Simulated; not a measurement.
# In2H2Br2F2: results and run times by method

In2H2Br2F2 has 8 atoms, and is taken here as neutral and with spin multiplicity 1. A run at the r²SCAN-D4/def2-SVP level (154 basis functions) needed 2.2 s, on 2 threads of an Intel Xeon 6975P-C (Granite Rapids). Every run below took under ten seconds.

Neighbour distances: In–Br 2.47 to 2.52 Å, In–F 2.31 to 2.33 Å, In–H 1.68 Å, F–H 0.98 Å. No bond of normal length joins In2HBr2F and HF, which come within 2.13 Å. Single points, run with an electronic-structure code. Hardware for each run: 2 threads of an Intel Xeon 6975P-C (Granite Rapids).
- r²SCAN-D4 (def2-SVP, 154 functions; no search from other starts; core potential): 2.2 s; energy −5728.92986 hartree, HOMO–LUMO gap 3.98 eV
- HF (STO-3G, 102 functions): 2.1 s; energy −16652.48156 hartree

No ratio is drawn from the two times, since the runs differ in settings.

The r²SCAN-D4/def2-SVP run was launched with `dft run input.yaml --threads 2 --pin off --max-ram 6090MiB --events-out events.jsonl --progress --plain --runs-dir runs`.

Times are wall-clock times, each measured once on a host shared with other jobs, which makes it rough. The times of the program are those of a development build of December 2026. Unless noted, its times include a search for a lower state from other starts. Results belong to these settings; their convergence is not shown here.
